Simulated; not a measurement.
# AlSiNH3: results and run times by method

AlSiNH3 (SMILES [AlH3-][N]=[Si]) has 6 atoms, and is taken here with a charge of −1 and with spin multiplicity 1. A run at the CCSD(T)/def2-SVPD level (92 basis functions) needed 5.1 s, on 1 thread of an Intel Xeon Platinum 8488C (Sapphire Rapids). Every run below took under ten seconds.

Neighbour distances: Si–N 1.57 Å, Al–N 1.89 Å, Al–H 1.64 Å. Single points, computed with an electronic-structure code. Each one ran with 1 thread of an Intel Xeon Platinum 8488C (Sapphire Rapids).
- PBE0 (def2-TZVPD, 150 functions; also forces): 6.0 s; energy −588.25498 hartree, HOMO–LUMO gap 4.91 eV
- MP2 (def2-TZVPPD, 184 functions; 11 frozen orbitals): 6.0 s; energy −587.53666 hartree, correlation energy −0.42736 hartree
- CCSD(T) (def2-SVPD, 92 functions; 11 frozen orbitals): 5.1 s; energy −587.27490 hartree, correlation energy −0.41405 hartree

No ratio to PBE0/def2-TZVPD is drawn for MP2/def2-TZVPPD or CCSD(T)/def2-SVPD, since the runs differ in settings.

Another geometry was used too. Neighbour distances: Si–N 1.59 Å, Al–N 1.83 Å, Al–H 1.64 Å. Single point, run with an electronic-structure code. Settings: def2-SVPD (92 functions); no search from other starts. r²SCAN-D4 took 3.3 s on 1 thread of an Intel Xeon Platinum 8488C (Sapphire Rapids). Result: energy −588.23262 hartree.

The CCSD(T)/def2-SVPD run was launched with `dft run input.yaml --threads 1 --pin off --max-ram 2610MiB --events-out events.jsonl --progress --plain --runs-dir runs`.

Each time is the wall time of a single run on a host shared with other jobs, which makes it rough. The program was a development build of December 2026, and later builds may differ in speed. Unless noted, its times include a search for a lower state from other starts. The results hold for the settings shown, and need not be converged.
